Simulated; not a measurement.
# Timings for Ga3As: PBE and r²SCAN

The system is a crystal of composition Ga3As. A relaxation of cell and atoms at the r²SCAN level (8 atoms, 6×6×8 k mesh) needed 4.4 min, on 1 thread of an Intel Xeon 6975P-C (Granite Rapids).

Starting cell: 8 atoms, space group P6_3/mmc, edges of 6.147, 6.147 and 4.934 Å, angles of 90°, 90° and 120°, 20.18 Å³ per atom. Relaxations of cell and atoms, run with an electronic-structure code. Settings: a 6×6×8 k mesh; no spin polarisation. Each run used 1 thread of an Intel Xeon 6975P-C (Granite Rapids).
- PBE (plane waves to 420 eV with PAW): 93 s; relaxed volume 19.73 Å³/atom, no gap
- r²SCAN (plane waves to 500 eV with PAW): 4.4 min; relaxed volume 18.63 Å³/atom, no gap

No cost ratio is given, since the runs differ in settings.

The r²SCAN run was launched with `dft run input.yaml --threads 1 --pin off --max-ram 3072MiB --backend cpu --events-out ev --progress --plain --runs-dir out`.

Each time is the wall time of a single run on a shared host, where other jobs can slow it. The times of the program are those of a development build of December 2026. Results belong to these settings; their convergence is not shown here.
